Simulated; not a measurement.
What SVWN5 and r²SCANh cost for HfHOIF2

HfHOIF2 has 6 atoms, and is taken here with a charge of −1 and with spin multiplicity 2. A run at the r²SCANh-D3(BJ)/def2-SVPD level (147 basis functions) finished in 8.5 s, on 4 threads of an AMD EPYC 9R45 (Zen 5).

Neighbour distances: Hf–I 2.73 Å, Hf–F 1.90 Å, Hf–O 1.89 Å, O–H 0.95 Å. Single point with forces, run with an electronic-structure code. Settings: ANO-RCC-VTZP (276 functions); unrestricted; no search from other starts. SVWN5 took 4.6 s on 4 threads of an AMD EPYC 9R45 (Zen 5). Result: energy −22453.81877 hartree.

Another geometry was used too. Neighbour distances: Hf–I 2.82 Å, Hf–F 1.70 to 2.06 Å, Hf–O 1.87 Å, O–H 1.11 Å. The geometry need not be a minimum. Single point with forces, run with an electronic-structure code. Settings: def2-SVPD (147 functions); unrestricted; core potential. r²SCANh-D3(BJ) took 8.5 s on 4 threads of an AMD EPYC 9R45 (Zen 5). Result: energy −621.26484 hartree.

The r²SCANh-D3(BJ)/def2-SVPD run was launched with:
    dft run in.yaml --threads 4 --pin off --events-out ev --progress --plain --max-ram 10444MiB

Each time is the wall time of a single run on a shared host, where other jobs can slow it. The program was a development build of December 2026, and later builds may differ in speed. Unless noted, its times include a search for a lower state from other starts. Results belong to these settings; their convergence is not shown here.
